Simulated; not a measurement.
# Si2PH6F at 2 levels of theory: results, times and hardware

Si2PH6F (SMILES FP[SiH2][SiH3]) has 10 atoms, and is taken here as neutral and with spin multiplicity 1. A run at the r²SCAN-D4/def2-SVP level (98 basis functions) finished in 1.5 s, on 2 threads of an Intel Xeon Platinum 8259CL (Cascade Lake).

Neighbour distances include: Si–P 2.27 Å, Si–Si 2.33 Å, P–F 1.65 Å, P–H 1.40 Å. Single points, computed with an electronic-structure code. Hardware for each run: 2 threads of an Intel Xeon Platinum 8259CL (Cascade Lake).
- r²SCAN-D4 (def2-SVP, 98 functions; no search from other starts): 1.5 s; energy −1023.29100 hartree, HOMO–LUMO gap 4.71 eV
- HF (STO-3G, 38 functions): 0.24 s; energy −1009.65809 hartree

No ratio is drawn from the two times, since the runs differ in settings.

The r²SCAN-D4/def2-SVP run was launched with `dft run input.yaml --threads 2 --pin off --max-ram 4350MiB --events-out events.jsonl --progress --plain --runs-dir runs`.

Times are wall-clock times, each measured once on a shared host, where other jobs can slow it. The program was a development build of December 2026, and later builds may differ in speed. Unless noted, its times include a search for a lower state from other starts. The results hold for the settings shown, and need not be converged.
